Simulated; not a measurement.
# Timings for C2H3GaNO: LDA, CCSD(T) and more

C2H3GaNO (SMILES [CH3][Ga][N]=C=O) has 8 atoms, and is taken here as neutral and with spin multiplicity 2. A run at the CCSD(T)/def2-TZVPP level (214 basis functions) took 8.0 min, on 4 threads of an Arm Neoverse V1.

Neighbour distances include: Ga–N 1.87 Å, Ga–C 1.99 Å, C–O 1.17 Å, C–N 1.20 Å. Single points, computed with an electronic-structure code. Settings: unrestricted. Each run used 4 threads of an Arm Neoverse V1.

| Method | Basis | Energy (hartree) | Correlation energy (hartree) | Dipole (D) | Wall time | Notes |
| --- | --- | --- | --- | --- | --- | --- |
| LDA | def2-TZVPP (214 functions) | −2128.22300 | – | – | 1.6 s |  |
| BLYP-D4 | def2-TZVPP (214 functions) | −2132.98315 | – | – | 2.6 s |  |
| B97M-V | def2-TZVPP (214 functions) | −2132.54408 | – | – | 12 s |  |
| r²SCAN-D4 | def2-TZVPP (214 functions) | −2132.82757 | – | 3.31 | 7.0 s | also forces |
| HSE06-D4 | def2-TZVPP (214 functions) | −2132.44781 | – | – | 4.7 s |  |
| PBE0-D4 | def2-TZVPP (214 functions) | −2132.45857 | – | – | 4.2 s |  |
| r²SCANh-D4 | def2-TZVPP (214 functions) | −2132.80262 | – | – | 7.5 s |  |
| B2PLYP | def2-TZVPP (214 functions) | −2132.42563 | – | – | 6.5 s | 13 frozen orbitals |
| MP2 | def2-QZVPP (407 functions) | −2131.44531 | −1.23979 | – | 27 s | 13 frozen orbitals |
| RPA@PBE | def2-TZVPP (214 functions) | −2131.54227 | −1.46447 | – | 8.0 s | 13 frozen orbitals |
| CCSD(T) | def2-TZVPP (214 functions) | −2131.14698 | −0.99069 | – | 8.0 min | 13 frozen orbitals |

No ratio to LDA/def2-TZVPP is drawn for the higher levels, because of different settings or searches for a lower state.

The CCSD(T)/def2-TZVPP run was launched with `dft run in.yaml --threads 4 --pin off --events-out ev --progress --plain --max-ram 10444MiB`.

Times are wall-clock times, each measured once on a shared host, where other jobs can slow it. The program was a development build of December 2026, and later builds may differ in speed. Unless noted, its times include a search for a lower state from other starts. Results belong to these settings; their convergence is not shown here.
